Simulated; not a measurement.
# How long does BHLYP take for TiHCl4F?

TiHCl4F has 7 atoms, and is taken here as neutral and with spin multiplicity 1. A geometry optimisation at the BHLYP-D4/def2-SVP level (122 basis functions) finished in 32 s, on 4 threads of an Arm Neoverse V1. Every run below took under a minute.

Neighbour distances at the start: Ti–Cl 2.15 Å, Ti–F 1.78 Å, Cl–H 1.32 Å. No bond of normal length joins TiCl3F and HCl, which come within 2.12 Å. Geometry optimisation, computed with an electronic-structure code. Settings: def2-SVP (122 functions). BHLYP-D4 took 32 s on 4 threads of an Arm Neoverse V1. Result: energy −2790.14296 hartree, dipole 1.69 D.

Neighbour distances at the start: Ti–Cl 2.17 Å, Ti–F 1.78 Å, Cl–H 1.32 Å. No bond of normal length joins TiCl3F and HCl, which come within 2.12 Å. Geometry optimisation, computed with an electronic-structure code. Settings: def2-SVP (122 functions). HF took 18 s on 2 threads of an Intel Xeon Platinum 8488C (Sapphire Rapids). Result: energy −2785.89796 hartree, dipole 1.06 D.

The BHLYP-D4 run was launched with `dft run input.yaml --threads 4 --pin off --max-ram 5120MiB --backend cpu --events-out ev --progress --plain --runs-dir out`.

Each time is the wall time of a single run on a shared host, where other jobs can slow it. The program was a development build of December 2026, and later builds may differ in speed. Unless noted, its times include a search for a lower state from other starts. The results hold for the settings shown, and need not be converged.
